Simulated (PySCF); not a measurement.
# How long does PBE0 take for LiAlCl4?

LiAlCl4 has 6 atoms, and is taken here as neutral and with spin multiplicity 1. An NMR calculation at the PBE0/pcSseg-1 level (132 basis functions) needed 41 s in PySCF, on 1 thread of an Intel Xeon at 2.7 GHz. Every run below took under a minute.

Neighbour distances: Al–Cl 2.01 to 2.15 Å, Li–Cl 2.36 Å, Li–Al 2.56 Å. NMR calculation with field gradients, run with PySCF 2.14.0 (with in-house routines). Settings: pcSseg-1 (132 functions); density fitting. PBE0 took 41 s on 1 thread of an Intel Xeon at 2.7 GHz. Result: HOMO–LUMO gap 7.76 eV.

Another geometry was used too. Neighbour distances: Al–Cl 2.09 to 2.20 Å, Li–Cl 2.43 Å, Li–Al 2.59 Å. TDDFT calculation with polarisability, run with PySCF 2.14.0 (with in-house routines). Settings: def2-SVPD (144 functions); density fitting. CAM-B3LYP (6 singlets and 2 triplets) took 21 s on 1 thread of an Arm Neoverse V2. Result: lowest singlet excitation 6.82 eV, HOMO–LUMO gap 9.49 eV.

Times are wall-clock times, each measured once on a host shared with other jobs, which makes it rough. Results belong to these settings; their convergence is not shown here.
